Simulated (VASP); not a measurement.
# Hf2NCl2 at 2 levels of theory: results, times and hardware

The system is a slab of composition Hf2NCl2. A run at the r²SCAN level (5 atoms, 12×12×1 k mesh) finished in 22 min in VASP, with 1 MPI rank on an AMD EPYC (Zen 5).

Cell: 5 atoms, edges of 3.222, 3.222 and 36.417 Å, angles of 90°, 90° and 120°. Single points with forces and stress, computed with VASP 6.6.1. Settings: a 12×12×1 k mesh; no spin polarisation. Hardware for each run: 1 MPI rank on an AMD EPYC (Zen 5).

| Method | Basis | Gap (eV) | Largest force (eV/Å) | Wall time |
| --- | --- | --- | --- | --- |
| PBE-D3(BJ) | PAW (Cl, Hf_pv, N), 520 eV | none | 0.070 | 4.1 min |
| r²SCAN | PAW (Cl, Hf_pv, N), 580 eV | none | 0.123 | 22 min |

No cost ratio is given, since the runs differ in settings. The time of r²SCAN includes a first step with PBE, which took 5.0 min.

Each step of the r²SCAN run was launched with `mpirun -np 1 vasp_std > vasp.out`.

Times are wall-clock times, each measured once on a shared host, where other jobs can slow it. Results belong to these settings; their convergence is not shown here.
